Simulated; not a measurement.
# The cost of calculations on C3H5BrO

C3H5BrO (SMILES C=C(Br)CO) has 10 atoms, and is taken here as neutral and with spin multiplicity 1. A run at the CCSD(T)/def2-TZVPP level (242 basis functions) finished in 3.9 min, on 4 threads of an Arm Neoverse V2. Every run below took under five minutes.

Neighbour distances include: C–Br 1.90 Å, C–O 1.40 Å, C–C 1.32 to 1.50 Å, O–H 0.96 Å. Single points, computed with an electronic-structure code. Hardware for each run: 4 threads of an Arm Neoverse V2.

| Method | Basis | Energy (hartree) | Correlation energy (hartree) | HOMO–LUMO gap (eV) | Dipole (D) | Wall time | Notes |
| --- | --- | --- | --- | --- | --- | --- | --- |
| LDA | def2-TZVPP (242 functions) | −2761.56662 | – | 4.90 | – | 1.2 s |  |
| BLYP-D4 | def2-TZVPP (242 functions) | −2766.72893 | – | 4.94 | – | 2.0 s |  |
| B97M-V | def2-TZVPP (242 functions) | −2766.27183 | – | 5.53 | – | 10 s |  |
| r²SCAN-D4 | def2-TZVPP (242 functions) | −2766.63252 | – | 5.41 | 1.30 | 5.0 s | also forces |
| BHLYP-D4 | def2-TZVPP (242 functions) | −2766.64126 | – | 9.20 | – | 3.4 s |  |
| HSE06-D4 | def2-TZVPP (242 functions) | −2766.23392 | – | 6.33 | – | 3.5 s |  |
| PBE0-D4 | def2-TZVPP (242 functions) | −2766.24011 | – | 7.11 | – | 3.3 s |  |
| B2PLYP | def2-TZVPP (242 functions) | −2766.21510 | – | – | – | 6.5 s | 13 frozen orbitals |
| MP2 | def2-QZVPP (467 functions) | −2765.27608 | −1.38010 | – | – | 28 s | 13 frozen orbitals |
| RPA@PBE | def2-TZVPP (242 functions) | −2765.36130 | −1.58016 | – | – | 6.0 s | 13 frozen orbitals |
| CCSD(T) | def2-TZVPP (242 functions) | −2764.91993 | −1.08198 | – | – | 3.9 min | 13 frozen orbitals |

With matching settings and hardware, B2PLYP/def2-TZVPP took about 5.4 times as long as LDA/def2-TZVPP, RPA@PBE/def2-TZVPP about 5.0 times and CCSD(T)/def2-TZVPP about 200 times. No ratio to LDA/def2-TZVPP is drawn for r²SCAN-D4/def2-TZVPP or MP2/def2-QZVPP, since the runs differ in settings.

The CCSD(T)/def2-TZVPP run was launched with `dft run in.yaml --threads 4 --pin off --events-out ev --progress --plain --max-ram 10444MiB`.

Each time is the wall time of a single run on a shared host, where other jobs can slow it. The program was a development build of December 2026, and later builds may differ in speed. Unless noted, its times include a search for a lower state from other starts. The results hold for the settings shown, and need not be converged.
